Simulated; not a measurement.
# Timings for BeAl3: PBE and r²SCAN

The system is a crystal of composition BeAl3. A relaxation of cell and atoms at the r²SCAN level (4 atoms, 16×16×16 k mesh) took 56 s, on 1 thread of a virtual AMD Turin (Zen 5). Every run below took under a minute.

Starting cell: 4 atoms, space group I4/mmm, edges of 4.731 Å, angles of 131.5°, 131.5° and 71°, 14.53 Å³ per atom. Relaxations of cell and atoms, run with an electronic-structure code. Settings: a 16×16×16 k mesh; no spin polarisation.

| Method | Basis | Relaxed volume (Å³/atom) | Gap (eV) | Wall time | Hardware | Notes |
| --- | --- | --- | --- | --- | --- | --- |
| PBE | PAW, 420 eV | 14.65 | none | 46 s | 1 thread, Arm Neoverse V2 |  |
| r²SCAN | PAW, 500 eV | 14.32 | none | 56 s | 1 thread, virtual AMD Turin (Zen 5) | also fields on a grid |

No ratio is drawn from the two times, since the runs differ in hardware and settings.

The r²SCAN run was launched with `dft run input.yaml --threads 1 --pin off --max-ram 3072MiB --backend cpu --events-out ev --progress --plain --runs-dir out`.

Times are wall-clock times, each measured once on a host shared with other jobs, which makes it rough. The times of the program are those of a development build of December 2026. Results belong to these settings; their convergence is not shown here.
